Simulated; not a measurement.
CH5BGe: results and run times by method

CH5BGe has 8 atoms, and is taken here as neutral and with spin multiplicity 1. A run at the CCSD(T)/def2-TZVPP level (180 basis functions) finished in 50 s, on 2 threads of an Arm Neoverse V2.

Neighbour distances include: Ge–C 1.95 Å, B–C 1.36 Å, Ge–H 1.54 Å, C–H 1.08 Å. Single points, computed with an electronic-structure code. Settings: def2-TZVPP (180 functions). Each run used 2 threads of an Arm Neoverse V2.

Method     Energy (hartree)  Correlation energy (hartree)  HOMO–LUMO gap (eV)  Wall time  Notes
PBE-D4     −2142.49737       –                             –                   2.0 s
r²SCAN-D4  −2142.86259       –                             –                   3.8 s
B3LYP-D4   −2142.98273       –                             –                   2.6 s
PBE0-D4    −2142.56606       –                             5.62                2.7 s
ωB97M-V    −2142.75530       –                             –                   9.0 s
CCSD(T)    −2141.35815       −0.57402                      –                   50 s       11 frozen orbitals

With matching settings and hardware, r²SCAN-D4 took about 1.9 times as long as PBE-D4, ωB97M-V about 4.6 times and CCSD(T) about 25 times.

The CCSD(T) run was launched with:
    dft run in.yaml --threads 2 --pin off --events-out ev --progress --plain --max-ram 4352MiB

Each time is the wall time of a single run on a shared host, where other jobs can slow it. The times of the program are those of a development build of December 2026. Unless noted, its times include a search for a lower state from other starts. The results hold for the settings shown, and need not be converged.
